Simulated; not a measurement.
How long does CCSD(T) take for SiH4OBrF?

SiH4OBrF has 8 atoms, and is taken here as neutral and with spin multiplicity 1. A run at the CCSD(T)/def2-TZVPP level (208 basis functions) needed 1.8 min, on 4 threads of an Arm Neoverse V1.

Neighbour distances include: Si–Br 2.26 Å, Si–O 1.62 Å, Si–H 1.47 to 1.48 Å, F–H 0.93 Å. No bond of normal length joins SiH3OBr and HF, which come within 2.00 Å. The geometry need not be a minimum. Single points, run with an electronic-structure code. Hardware for each run: 4 threads of an Arm Neoverse V1.

Method     Basis                       Energy (hartree)  Correlation energy (hartree)  HOMO–LUMO gap (eV)  Wall time  Notes
BLYP-D4    def2-TZVPP (208 functions)  −3041.32263       –                             –                   1.6 s
PBE-D4     def2-TZVPP (208 functions)  −3040.60221       –                             –                   1.6 s
B97M-V     def2-TZVPP (208 functions)  −3040.71477       –                             –                   6.5 s
r²SCAN-D4  def2-TZVPP (208 functions)  −3041.19638       –                             –                   3.1 s
HF         STO-3G (41 functions)       −3004.48940       –                             –                   0.15 s
B3LYP-D4   def2-TZVPP (208 functions)  −3041.37782       –                             –                   2.2 s
PBE0-D4    def2-TZVPP (208 functions)  −3040.72163       –                             8.76                2.6 s
ωB97M-V    def2-TZVPP (208 functions)  −3041.09613       –                             –                   7.5 s
PBE-QIDH   def2-TZVPP (208 functions)  −3040.30721       –                             –                   4.4 s      16 frozen orbitals
MP2        def2-QZVPP (393 functions)  −3039.53444       −1.29111                      –                   15 s       16 frozen orbitals
RPA@PBE    def2-TZVPP (208 functions)  −3039.53929       −1.41927                      –                   3.7 s      16 frozen orbitals
CCSD(T)    def2-TZVPP (208 functions)  −3039.14511       −0.96874                      –                   1.8 min    16 frozen orbitals

At the same numerical settings on the same kind of machine, PBE-QIDH/def2-TZVPP took about 2.7 times as long as PBE-D4/def2-TZVPP, RPA@PBE/def2-TZVPP about 2.3 times and CCSD(T)/def2-TZVPP about 66 times. No ratio to PBE-D4/def2-TZVPP is drawn for MP2/def2-QZVPP, since the runs differ in settings.

The CCSD(T)/def2-TZVPP run was launched with:
    dft run in.yaml --threads 4 --pin off --events-out ev --progress --plain --max-ram 9574MiB

Times are wall-clock times, each measured once on a shared host, where other jobs can slow it. The program was a development build of December 2026, and later builds may differ in speed. Unless noted, its times include a search for a lower state from other starts. Results belong to these settings; their convergence is not shown here.
